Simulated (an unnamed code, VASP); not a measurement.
SiC: results and run times by method

The system is a periodic cell of composition SiC. A run at the HSE06 level (64 atoms, 1×1×1 k mesh) finished in 2.6 min in VASP, on one NVIDIA H100 GPU and 1 MPI rank on an AMD EPYC 7R13 (Zen 3).

Cell: 64 atoms, space group P1, edges of 8.714, 8.714 and 9.080 Å, angles of 90°, 10.77 Å³ per atom. Single point with forces and stress, run with VASP 6.6.1. Settings: plane waves to 520 eV with PAW (C, Si); a 1×1×1 k mesh; no spin polarisation. HSE06 (PRECFOCK = Fast) took 2.6 min on one NVIDIA H100 GPU and 1 MPI rank on an AMD EPYC 7R13 (Zen 3). Result: gap 0.73 eV, pressure 2.1 GPa, largest force 21.075 eV/Å.

The forces show that the atoms are well away from equilibrium. The time of HSE06 includes a first step with PBE, which took 32 s.

The cell is the same as above. Single point with forces, stress, populations and analysis of states, computed with the unnamed code. Settings: plane waves to 420 eV with PAW; a 1×1×1 k mesh; no spin polarisation; PBEsol. Result: gap 0.05 eV, largest force 20.534 eV/Å.

The forces show that the atoms are well away from equilibrium.

Each step of the HSE06 run was launched with:
    mpirun -np 1 vasp_gam > vasp.out

Each time is the wall time of a single run on a shared host, where other jobs can slow it. Other jobs may have used the GPU too. Gaps are read on the k mesh, which can miss the band edges. The 1×1×1 mesh is coarse, and a denser one would cost more. The results hold for the settings shown, and need not be converged.
